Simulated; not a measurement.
# The cost of calculations on PtSn2

PtSn2 has 3 atoms, and is taken here as neutral and with spin multiplicity 1. A run at the CCSD(T)/def2-TZVPP level (156 basis functions) finished in 47 s, on 4 threads of an Arm Neoverse V1, building on an earlier run.

Neighbour distances: Pt–Sn 2.53 Å, Sn–Sn 2.93 Å. Single points, computed with an electronic-structure code. Settings: no search from other starts; core potential; started from an earlier run. Hardware for each run: 4 threads of an Arm Neoverse V1.

| Method | Basis | Energy (hartree) | Correlation energy (hartree) | HOMO–LUMO gap (eV) | Dipole (D) | Wall time | Notes |
| --- | --- | --- | --- | --- | --- | --- | --- |
| BLYP-D4 | def2-TZVP (140 functions) | −547.93668 | – | – | – | 1.4 s |  |
| PBE-D4 | def2-TZVP (140 functions) | −548.08360 | – | – | 0.91 | 1.7 s | also forces |
| B97M-V | def2-TZVP (140 functions) | −547.98763 | – | 0.05 | – | 6.0 s |  |
| r²SCAN-D4 | def2-TZVP (140 functions) | −548.23437 | – | 0.12 | – | 3.0 s |  |
| HSE06-D4 | def2-TZVP (140 functions) | −548.02302 | – | 0.65 | – | 2.1 s |  |
| PBE0-D4 | def2-TZVP (140 functions) | −548.02476 | – | 1.38 | – | 1.9 s |  |
| ωB97X-V | def2-TZVP (140 functions) | −547.90804 | – | 5.02 | – | 16 s |  |
| MP2 | def2-TZVP (140 functions) | −546.25888 | −1.10237 | – | – | 2.4 s | 8 frozen orbitals |
| CCSD(T) | def2-TZVPP (156 functions) | −546.39310 | −1.23594 | – | – | 47 s | 8 frozen orbitals |

No ratio to PBE-D4/def2-TZVP is drawn for the higher levels, since the runs differ in settings.

The CCSD(T)/def2-TZVPP run was launched with `dft run in.yaml --threads 4 --pin off --events-out ev --progress --plain --max-ram 3916MiB`.

Each time is the wall time of a single run on a host shared with other jobs, which makes it rough. The program was a development build of December 2026, and later builds may differ in speed. Results belong to these settings; their convergence is not shown here.
